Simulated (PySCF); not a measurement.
# How long does PBE0 take for C5H10Ge?

C5H10Ge (SMILES C=CC[C](=C)[GeH3]) has 16 atoms, and is taken here as neutral and with spin multiplicity 1. An NMR calculation at the PBE0/pcSseg-1 level (176 basis functions) needed 23 s in PySCF, on 1 thread of an Arm Neoverse V1.

Neighbour distances: Ge–C 1.96 Å, C–C 1.32 to 1.50 Å, Ge–H 1.49 to 1.50 Å, C–H 1.08 to 1.09 Å. NMR calculations, run with PySCF 2.14.0 (with in-house routines). Settings: density fitting. Each run used 1 thread of an Arm Neoverse V1.
- OLYP (6-311G**, 194 functions): 38 s; mean C shielding 72.6 ppm, mean H shielding 27.44 ppm, HOMO–LUMO gap 5.10 eV
- OPBE (pcSseg-1, 176 functions): 33 s; mean C shielding 71.9 ppm, mean H shielding 27.02 ppm, HOMO–LUMO gap 5.12 eV
- PBE0 (pcSseg-1, 176 functions; also field gradients): 23 s; mean C shielding 65.0 ppm, mean H shielding 27.10 ppm, HOMO–LUMO gap 7.15 eV

No ratio to OLYP/6-311G** is drawn for PBE0/pcSseg-1, since the runs differ in settings.

Each time is the wall time of a single run on a shared host, where other jobs can slow it. The results hold for the settings shown, and need not be converged.
